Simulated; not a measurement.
# Timings for Li2Si2: PBE, CCSD(T) and more

Li2Si2 has 4 atoms, and is taken here with a charge of +1 and with spin multiplicity 2. A run at the CCSD(T)/def2-TZVPP level (122 basis functions) needed 11 s, on 4 threads of an Arm Neoverse V1, building on an earlier run.

Neighbour distances: Si–Si 2.11 Å, Li–Si 2.69 Å. Single points, computed with an electronic-structure code. Settings: unrestricted; no search from other starts. Hardware for each run: 4 threads of an Arm Neoverse V1.

| Method | Basis | Energy (hartree) | Correlation energy (hartree) | Wall time | Notes |
| --- | --- | --- | --- | --- | --- |
| LDA | def2-TZVP (102 functions) | −591.22072 | – | 0.55 s | started from an earlier run |
| PBE-D4 | def2-TZVP (102 functions) | −593.46448 | – | 1.2 s | started from an earlier run |
| r²SCAN-D4 | def2-TZVP (102 functions) | −593.73467 | – | 3.4 s | started from an earlier run |
| HF | 6-31G (44 functions) | −592.46026 | – | 0.35 s |  |
| r²SCAN0-D4 | def2-TZVP (102 functions) | −593.72122 | – | 4.4 s | started from an earlier run |
| r²SCANh-D4 | def2-TZVP (102 functions) | −593.72910 | – | 3.6 s | started from an earlier run |
| ωB97M-V | def2-TZVP (102 functions) | −593.73851 | – | 13 s | started from an earlier run |
| PBE-QIDH | def2-TZVP (102 functions) | −593.34073 | – | 3.0 s | 10 frozen orbitals; started from an earlier run |
| MP2 | def2-TZVP (102 functions) | −592.80585 | −0.25731 | 0.90 s | 10 frozen orbitals; started from an earlier run |
| RPA@PBE | def2-TZVP (102 functions) | −593.03370 | −0.51388 | 1.7 s | 10 frozen orbitals; started from an earlier run |
| CCSD(T) | def2-TZVPP (122 functions) | −592.87065 | −0.32126 | 11 s | 10 frozen orbitals; started from an earlier run |

No ratio to PBE-D4/def2-TZVP is drawn for the higher levels, because of different settings or a start from an earlier run. ⟨S²⟩ of the unrestricted determinant reaches 1.32, against 0.75 for a pure spin state. The T1 diagnostic reaches 0.068, so coupled cluster is less dependable here than usual.

The CCSD(T)/def2-TZVPP run was launched with `dft run in.yaml --threads 4 --pin off --events-out ev --progress --plain --max-ram 3916MiB`.

Times are wall-clock times, each measured once on a shared host, where other jobs can slow it. The times of the program are those of a development build of December 2026. The results hold for the settings shown, and need not be converged.
